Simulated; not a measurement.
Ca3O3: results and run times by method

Ca3O3 has 6 atoms, and is taken here as neutral and with spin multiplicity 1. A run at the CCSD(T)/def2-TZVPP level (201 basis functions) needed 2.6 min, on 4 threads of an Arm Neoverse V2, building on an earlier run. Every run below took under five minutes.

Neighbour distances: Ca–Ca 3.08 to 3.18 Å, Ca–O 2.14 to 2.39 Å, O–O 1.49 Å. Single points, computed with an electronic-structure code. Settings: no search from other starts; started from an earlier run. Each one ran with 4 threads of an Arm Neoverse V2.

Method     Basis                       Energy (hartree)  Correlation energy (hartree)  HOMO–LUMO gap (eV)  Dipole (D)  Wall time  Notes
PBE-D4     def2-TZVP (201 functions)   −2257.78058       –                             0.73                2.28        3.3 s      also forces
revPBE-D4  def2-TZVP (201 functions)   −2258.28877       –                             0.71                –           2.7 s
r²SCAN-D4  def2-TZVP (201 functions)   −2258.44104       –                             0.75                –           6.5 s
HSE06-D4   def2-TZVP (201 functions)   −2257.84069       –                             0.84                –           4.2 s
PBE0-D4    def2-TZVP (201 functions)   −2257.87362       –                             1.43                –           5.5 s
CCSD(T)    def2-TZVPP (201 functions)  −2256.46696       −1.46320                      –                   –           2.6 min    18 frozen orbitals

No ratio to PBE-D4/def2-TZVP is drawn for the higher levels, since the runs differ in settings.

The CCSD(T)/def2-TZVPP run was launched with:
    dft run in.yaml --threads 4 --pin off --events-out ev --progress --plain --max-ram 4787MiB

Times are wall-clock times, each measured once on a shared host, where other jobs can slow it. The times of the program are those of a development build of December 2026. The results hold for the settings shown, and need not be converged.
